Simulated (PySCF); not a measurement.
# C6H4ClF at 4 levels of theory: results, times and hardware

C6H4ClF (SMILES Fc1ccc(Cl)cc1) has 12 atoms, and is taken here as neutral and with spin multiplicity 1. An NMR calculation at the PBE0/pcSseg-2 level (351 basis functions) finished in 26 s in PySCF, on 2 threads of an Intel Xeon 6975P-C (Granite Rapids). Every run below took under a minute.

Neighbour distances: C–Cl 1.73 Å, C–F 1.34 Å, C–C 1.38 to 1.39 Å, C–H 1.08 Å. NMR calculations, computed with PySCF 2.14.0 (with in-house routines). Settings: pcSseg-2 (351 functions); density fitting. Hardware for each run: 2 threads of an Intel Xeon 6975P-C (Granite Rapids).
- KT3: 31 s; mean C shielding 52.8 ppm, mean H shielding 24.49 ppm, HOMO–LUMO gap 4.37 eV
- B97-2: 25 s; mean C shielding 46.6 ppm, mean H shielding 24.28 ppm, HOMO–LUMO gap 5.95 eV
- PBE0 (also field gradients): 26 s; mean C shielding 44.5 ppm, mean H shielding 24.10 ppm, HOMO–LUMO gap 6.22 eV
- ωB97X-D: 33 s; mean C shielding 43.0 ppm, mean H shielding 24.18 ppm, HOMO–LUMO gap 9.71 eV

On like hardware and at like settings, ωB97X-D took about 1.1 times as long as KT3. No ratio to KT3 is drawn for PBE0, since the runs differ in settings.

Times are wall-clock times, each measured once on a host shared with other jobs, which makes it rough. Results belong to these settings; their convergence is not shown here.
